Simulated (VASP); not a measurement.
# What PBE and r²SCAN cost for Pd3Cu3B

The system is a periodic cell of composition Pd3Cu3B. A run at the r²SCAN level (28 atoms, 5×5×5 k mesh) finished in 9.3 min in VASP, on one NVIDIA H100 GPU and 1 MPI rank on an Intel Xeon Platinum 8481C (Sapphire Rapids).

Cell: 28 atoms, space group Fd-3m, edges of 7.874 Å, angles of 60°, 12.33 Å³ per atom. Single points with forces and stress, computed with VASP 6.6.1. Settings: plane waves to 520 eV with PAW (B, Cu, Pd); a 5×5×5 k mesh; no spin polarisation.
- PBE: 30 min with 1 MPI rank on an AMD EPYC (Zen 5); no gap, pressure 5.4 GPa, largest force 0.027 eV/Å
- r²SCAN (also field gradients): 9.3 min on one NVIDIA H100 GPU and 1 MPI rank on an Intel Xeon Platinum 8481C (Sapphire Rapids); no gap, pressure 0.7 GPa, largest force 0.083 eV/Å

No ratio is drawn from the two times, since the runs differ in hardware and settings. The time of r²SCAN includes a first step with PBE, which took 1.8 min.

Each step of the r²SCAN run was launched with `mpirun -np 1 vasp_std > vasp.out`.

Times are wall-clock times, each measured once on a shared host, where other jobs can slow it. The results hold for the settings shown, and need not be converged.
